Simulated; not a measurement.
Timings for CaPb3: PBE and r²SCAN

The system is a crystal of composition CaPb3. A run at the r²SCAN level (4 atoms, 8×8×8 k mesh) took 52 s, on 1 thread of an Arm Neoverse V1. Every run below took under five minutes.

Cell: 4 atoms, space group Pm-3m, edges of 4.965, 4.965 and 4.964 Å, angles of 90°, 30.60 Å³ per atom. Single points with forces and stress, run with an electronic-structure code. Settings: an 8×8×8 k mesh; no spin polarisation. Each run used 1 thread of an Arm Neoverse V1.

Method  Basis        Gap (eV)  Pressure (GPa)  Wall time  Notes
PBE     PAW, 420 eV  none      0.0             63 s       also bands on a path, DOS, Bader charges, populations and fields on a grid
r²SCAN  PAW, 500 eV  none      −1.2            52 s

No cost ratio is given, since the runs differ in settings.

The r²SCAN run was launched with:
    dft run input.yaml --threads 1 --pin off --max-ram 2560MiB --backend cpu --events-out ev --progress --plain --runs-dir out

Times are wall-clock times, each measured once on a host shared with other jobs, which makes it rough. The program was a development build of December 2026, and later builds may differ in speed. Results belong to these settings; their convergence is not shown here.
